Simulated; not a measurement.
# Mo22GaS48 at 2 levels of theory: results, times and hardware

The system is a supercell of composition Mo22GaS48 with a charge of −4 per cell. A run at the HSE06 level (71 atoms, 1×1×1 shifted k mesh) took 2.1 min, on one NVIDIA H100 GPU and 5 threads of an AMD EPYC 7R13 (Zen 3). Every run below took under five minutes.

Cell: 71 atoms, edges of 10.816, 10.816 and 12.083 Å, angles of 90°, 90° and 120°, 17.24 Å³ per atom. Single points with forces, computed with an electronic-structure code. Settings: a 1×1×1 shifted k mesh; spin-polarised; total moment held. Hardware for each run: one NVIDIA H100 GPU and 5 threads of an AMD EPYC 7R13 (Zen 3).

| Method | Basis | Gap (eV) | Largest force (eV/Å) | Net moment (μB) | Wall time |
| --- | --- | --- | --- | --- | --- |
| r²SCAN | PAW (an earlier set), 500 eV | 0.31 | 0.314 | 1.00 | 46 s |
| HSE06 | PAW (an earlier set), 420 eV | – | 0.600 | – | 2.1 min |

No ratio is drawn from the two times, since the runs differ in settings. At one k point in this cell, the results of HSE06 may be off.

Each time is the wall time of a single run on a host shared with other jobs, which makes it rough. Other jobs may have used the GPU too. The program was a development build of December 2026, and later builds may differ in speed. With spin, its times can include a search for a lower state. Gaps lie between the cell's highest filled and lowest empty level on the k mesh. Results belong to these settings; their convergence is not shown here.
